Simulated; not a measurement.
# C3HSn at 2 levels of theory: results, times and hardware

C3HSn (SMILES C#C[C]#[Sn]) has 5 atoms, and is taken here as neutral and with spin multiplicity 2. A run at the r²SCAN-D4/def2-SVP level (73 basis functions) needed 16 s, on 1 thread of an AMD EPYC (Zen 3). Every run below took under a minute.

Neighbour distances: Sn–C 1.99 Å, C–C 1.23 to 1.33 Å, C–H 1.05 Å. Single points, run with an electronic-structure code. Settings: unrestricted. Each run used 1 thread of an AMD EPYC (Zen 3).
- r²SCAN-D4 (def2-SVP, 73 functions; no search from other starts; core potential): 16 s; energy −328.98274 hartree
- HF (STO-3G, 43 functions): 18 s; energy −6075.92159 hartree

No ratio is drawn from the two times, since the runs differ in settings. ⟨S²⟩ of the unrestricted determinant reaches 2.04, against 0.75 for a pure spin state.

The r²SCAN-D4/def2-SVP run was launched with `dft run input.yaml --threads 1 --pin off --max-ram 2610MiB --events-out events.jsonl --progress --plain --runs-dir runs`.

Times are wall-clock times, each measured once on a shared host, where other jobs can slow it. The program was a development build of December 2026, and later builds may differ in speed. Unless noted, its times include a search for a lower state from other starts. Results belong to these settings; their convergence is not shown here.
